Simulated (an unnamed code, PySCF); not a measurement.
What PBE and CCSD(T) cost for GaNH3SCl

GaNH3SCl (SMILES [NH2][Ga]([SH])[Cl]) has 7 atoms, and is taken here as neutral and with spin multiplicity 1. A run at the CCSD(T)/cc-pVDZ level (92 basis functions) took 27 s in the unnamed code, on 1 thread of an Arm Neoverse V1.

Neighbour distances include: Ga–Cl 2.14 Å, Ga–S 2.19 Å, Ga–N 1.80 Å, S–H 1.34 Å. Single points, run with the unnamed code. Settings: cc-pVDZ (92 functions). Hardware for each run: 1 thread of an Arm Neoverse V1.

Method   Energy (hartree)  Correlation energy (hartree)  HOMO–LUMO gap (eV)  Wall time  Notes
PBE      −2839.16954       –                             4.60                9.6 s
SVWN5    −2833.56345       –                             4.50                6.6 s
r²SCAN   −2839.79727       –                             5.20                22 s
HF       −2836.57885       –                             13.27               5.4 s
B3LYP    −2839.97239       –                             6.32                12 s
PBE0     −2839.29031       –                             6.90                13 s
r²SCAN0  −2839.76015       –                             7.29                26 s
B2PLYP   −2839.14368       –                             –                   19 s       20 frozen orbitals
MP2      −2837.09802       −0.51918                      –                   6.3 s      20 frozen orbitals
RPA@PBE  −2837.38103       −0.84858                      –                   16 s       20 frozen orbitals
CCSD(T)  −2837.15367       −0.57483                      –                   27 s       20 frozen orbitals

With matching settings and hardware, r²SCAN took about 2.2 times as long as PBE, PBE0 about 1.3 times and RPA@PBE about 1.7 times. No ratio to PBE is drawn for some of the others, because of different settings or possibly different loads on the hosts. MP2 gives 90 % of the correlation energy of CCSD(T).

The geometry is the same as above. Single points, run with PySCF 2.14.0. Hardware for each run: 1 thread of an Intel Xeon at 2.7 GHz.

Method  Basis                    Energy (hartree)  HOMO–LUMO gap (eV)  Dipole (D)  Notes
PBE     def2-SVP (97 functions)  −2838.63939       4.68                1.67        also forces
HF      def2-SVP (97 functions)  −2836.04350       13.28               1.59        also forces
PBE0    def2-SVP (97 functions)  −2838.75885       6.99                1.64        also forces
B2PLYP  pcseg-2 (183 functions)  −2839.32633       –                   –           20 frozen orbitals

At the same numerical settings on the same kind of machine, PBE0/def2-SVP took about as long as PBE/def2-SVP. No ratio to PBE/def2-SVP is drawn for B2PLYP/pcseg-2, since the runs differ in settings.

The CCSD(T)/cc-pVDZ run was launched with:
    dft run molecule.yaml --threads 1 --pin off --max-ram 2610MiB --events-out events.jsonl --progress --plain --runs-dir runs

Times are wall-clock times, each measured once on a shared host, where other jobs can slow it. The times of the unnamed code are those of a development build of December 2026. Unless noted, its times include a search for a lower state from other starts. The results hold for the settings shown, and need not be converged.
